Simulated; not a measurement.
# How long does HSE06 take for In16P15Cl?

The system is a supercell of composition In16P15Cl with a charge of +1 per cell. A run at the HSE06 level (32 atoms, 1×1×1 shifted k mesh) took 3.7 min, on 8 threads of an Arm Neoverse V1, building on an earlier run. Every run below took under five minutes.

Cell: 32 atoms, edges of 10.233 Å, angles of 109.5°, 25.78 Å³ per atom. Single points with forces, run with an electronic-structure code. Settings: a 1×1×1 shifted k mesh; spin-polarised; total moment held. Each one ran with 8 threads of an Arm Neoverse V1.
- LDA (plane waves to 420 eV with PAW (an earlier set)): 17 s; gap 0.08 eV, largest force 0.025 eV/Å, net moment 1.00 μB
- PBE (plane waves to 550 eV with PAW (an earlier set)): 23 s; gap 0.13 eV, largest force 0.002 eV/Å, net moment 1.00 μB
- r²SCAN (plane waves to 500 eV with PAW (an earlier set)): 35 s; gap 0.22 eV, largest force 0.031 eV/Å, net moment 1.00 μB
- HSE06 (plane waves to 420 eV with PAW (an earlier set); started from an earlier run; also populations, field gradients and analysis of states): 3.7 min; largest force 0.042 eV/Å

No ratio to PBE is drawn for r²SCAN or HSE06, since the runs differ in settings. At one k point in this cell, the results of HSE06 may be off.

The HSE06 run was launched with `dft run input.yaml --threads 8 --pin off --max-ram 19783MiB --backend cpu --events-out ev --progress --plain --runs-dir out`.

Times are wall-clock times, each measured once on a host shared with other jobs, which makes it rough. The times of the program are those of a development build of December 2026. With spin, its times can include a search for a lower state. Gaps lie between the cell's highest filled and lowest empty level on the k mesh. The 1×1×1 mesh is coarse, and a denser one would cost more. The results hold for the settings shown, and need not be converged.
